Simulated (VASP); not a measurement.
# The cost of calculations on Zr4Au2

The system is a slab of composition Zr4Au2. A run at the r²SCAN level (6 atoms, 11×11×1 k mesh) needed 11 min in VASP, with 1 MPI rank on an Intel Xeon (Emerald Rapids).

Cell: 6 atoms, edges of 3.297, 3.297 and 24.564 Å, angles of 90°. Single point with forces and stress, run with VASP 6.6.1. Settings: plane waves to 440 eV with PAW (Au, Zr_sv); an 11×11×1 k mesh; no spin polarisation. r²SCAN took 11 min with 1 MPI rank on an Intel Xeon (Emerald Rapids). Result: no gap.

The time of r²SCAN includes a first step with PBE, which took 3.0 min.

Another structure of this composition: 6 atoms, edges of 3.272, 3.272 and 26.430 Å, angles of 90°. Single point with forces, stress and fields on a grid, run with VASP 6.6.1. Settings: plane waves to 400 eV with PAW (Au, Zr_sv); an 18×18×1 k mesh; no spin polarisation. PBE took 11 min with 1 MPI rank on an Intel Xeon (Emerald Rapids). Result: no gap, largest force 0.166 eV/Å.

Each step of the r²SCAN run was launched with `mpirun -np 1 vasp_std > vasp.out`.

Each time is the wall time of a single run on a shared host, where other jobs can slow it. Results belong to these settings; their convergence is not shown here.
